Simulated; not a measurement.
# Timings for Ni2SeO: PBE and r²SCAN

The system is a crystal of composition Ni2SeO. A run at the r²SCAN level (4 atoms, 6×12×12 k mesh) finished in 35 s, on 1 thread of an Intel Xeon 6975P-C (Granite Rapids).

Cell: 4 atoms, space group P-6m2, edges of 5.880, 3.578 and 3.578 Å, angles of 60°, 90° and 90°, 16.31 Å³ per atom. Single points with forces and stress, run with an electronic-structure code. Settings: a 6×12×12 k mesh; no spin polarisation. Each run used 1 thread of an Intel Xeon 6975P-C (Granite Rapids).

| Method | Basis | Gap (eV) | Pressure (GPa) | Largest force (eV/Å) | Wall time | Notes |
| --- | --- | --- | --- | --- | --- | --- |
| PBE | PAW, 420 eV | none | 0.0 | 0.004 | 87 s | also bands on a path, DOS, Bader charges and populations |
| r²SCAN | PAW, 500 eV | none | −3.7 | 0.078 | 35 s |  |

No cost ratio is given, since the runs differ in settings.

The r²SCAN run was launched with `dft run input.yaml --threads 1 --pin off --max-ram 2560MiB --backend cpu --events-out ev --progress --plain --runs-dir out`.

Times are wall-clock times, each measured once on a shared host, where other jobs can slow it. The times of the program are those of a development build of December 2026. The results hold for the settings shown, and need not be converged.
